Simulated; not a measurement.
# How long does CCSD(T) take for C6H9NS?

C6H9NS (SMILES NC1=C(S)CCC=C1) has 17 atoms, and is taken here as neutral and with spin multiplicity 1. A run at the CCSD(T)/def2-SVP level (161 basis functions) needed 2.4 min, on 2 threads of an Intel Xeon at 2.5 GHz (Skylake/Cascade Lake).

Neighbour distances include: C–S 1.77 Å, C–N 1.37 Å, C–C 1.34 to 1.52 Å, S–H 1.36 Å. Single points, computed with an electronic-structure code. Each run used 2 threads of an Intel Xeon at 2.5 GHz (Skylake/Cascade Lake).

| Method | Basis | Energy (hartree) | Correlation energy (hartree) | Wall time | Notes |
| --- | --- | --- | --- | --- | --- |
| MP2 | def2-TZVPP (385 functions) | −685.87710 | −1.36232 | 76 s | 12 frozen orbitals |
| CCSD(T) | def2-SVP (161 functions) | −685.28116 | −1.22014 | 2.4 min | 12 frozen orbitals |

No cost ratio is given, since the runs differ in settings.

Another geometry was used too. Neighbour distances include: C–S 1.78 Å, C–N 1.39 Å, C–C 1.33 to 1.53 Å, S–H 1.33 Å. Single point, run with an electronic-structure code. Settings: def2-SVP (161 functions); no search from other starts. r²SCAN-D4 took 8.4 s on 2 threads of an Intel Xeon at 2.5 GHz (Skylake/Cascade Lake). Result: energy −686.44277 hartree, HOMO–LUMO gap 3.05 eV.

The CCSD(T)/def2-SVP run was launched with `dft run input.yaml --threads 2 --pin off --max-ram 5220MiB --events-out events.jsonl --progress --plain --runs-dir runs`.

Times are wall-clock times, each measured once on a host shared with other jobs, which makes it rough. The times of the program are those of a development build of December 2026. Unless noted, its times include a search for a lower state from other starts. The results hold for the settings shown, and need not be converged.
